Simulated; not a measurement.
# The cost of calculations on C5H5NO2Si

C5H5NO2Si (SMILES N#CC1=COC=C[SiH]1O) has 14 atoms, and is taken here as neutral and with spin multiplicity 1. A run at the CCSD(T)/def2-SVP level (155 basis functions) finished in 42 s, on 4 threads of an Arm Neoverse V2. Every run below took under a minute.

Neighbour distances include: Si–O 1.66 Å, Si–C 1.84 to 1.87 Å, C–O 1.33 to 1.36 Å, C–N 1.16 Å. Single points, run with an electronic-structure code. Each run used 4 threads of an Arm Neoverse V2.
- MP2 (def2-TZVPP, 360 functions; 13 frozen orbitals): 11 s; energy −687.08568 hartree, correlation energy −1.53570 hartree
- CCSD(T) (def2-SVP, 155 functions; 13 frozen orbitals): 42 s; energy −686.31144 hartree, correlation energy −1.33596 hartree

No ratio is drawn from the two times, since the runs differ in settings.

Another geometry was used too. Neighbour distances include: Si–O 1.62 Å, Si–C 1.87 to 1.89 Å, C–O 1.34 to 1.36 Å, C–N 1.15 Å. Single point, computed with an electronic-structure code. Settings: def2-SVP (155 functions); no search from other starts. r²SCAN-D4 took 2.0 s on 4 threads of an Arm Neoverse V2. Result: energy −687.60200 hartree.

The CCSD(T)/def2-SVP run was launched with `dft run input.yaml --threads 4 --pin off --max-ram 7830MiB --events-out events.jsonl --progress --plain --runs-dir runs`.

Times are wall-clock times, each measured once on a host shared with other jobs, which makes it rough. The times of the program are those of a development build of December 2026. Unless noted, its times include a search for a lower state from other starts. The results hold for the settings shown, and need not be converged.
